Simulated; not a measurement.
How long does CCSD(T) take for CH5MoNO3?

CH5MoNO3 has 11 atoms, and is taken here as neutral and with spin multiplicity 3, which need not be its ground state. A run at the CCSD(T)/def2-SVP level (126 basis functions) needed 6.3 min, on 2 threads of an Arm Neoverse V2.

Neighbour distances include: Mo–O 1.68 to 1.93 Å, Mo–N 1.92 Å, C–O 1.40 Å, N–H 1.02 Å. Single points, run with an electronic-structure code. Settings: unrestricted; core potential. Each run used 2 threads of an Arm Neoverse V2.

Method   Basis                       Energy (hartree)  Correlation energy (hartree)  Wall time  Notes
MP2      def2-TZVPP (281 functions)  −389.11229        −1.60189                      2.1 min    5 frozen orbitals
CCSD(T)  def2-SVP (126 functions)    −388.35099        −1.26979                      6.3 min    5 frozen orbitals

No ratio is drawn from the two times, since the runs differ in settings.

Another geometry was used too. Neighbour distances include: Mo–O 1.68 to 1.86 Å, Mo–N 1.92 Å, C–O 1.40 Å, N–H 1.02 Å. Single point, run with an electronic-structure code. Settings: def2-SVPD (183 functions); unrestricted; core potential. PBE0 took 43 s on 2 threads of an Arm Neoverse V2. Result: energy −389.13588 hartree.

The CCSD(T)/def2-SVP run was launched with:
    dft run input.yaml --threads 2 --pin off --max-ram 6090MiB --events-out events.jsonl --progress --plain --runs-dir runs

Each time is the wall time of a single run on a shared host, where other jobs can slow it. The times of the program are those of a development build of December 2026. Unless noted, its times include a search for a lower state from other starts. Results belong to these settings; their convergence is not shown here.
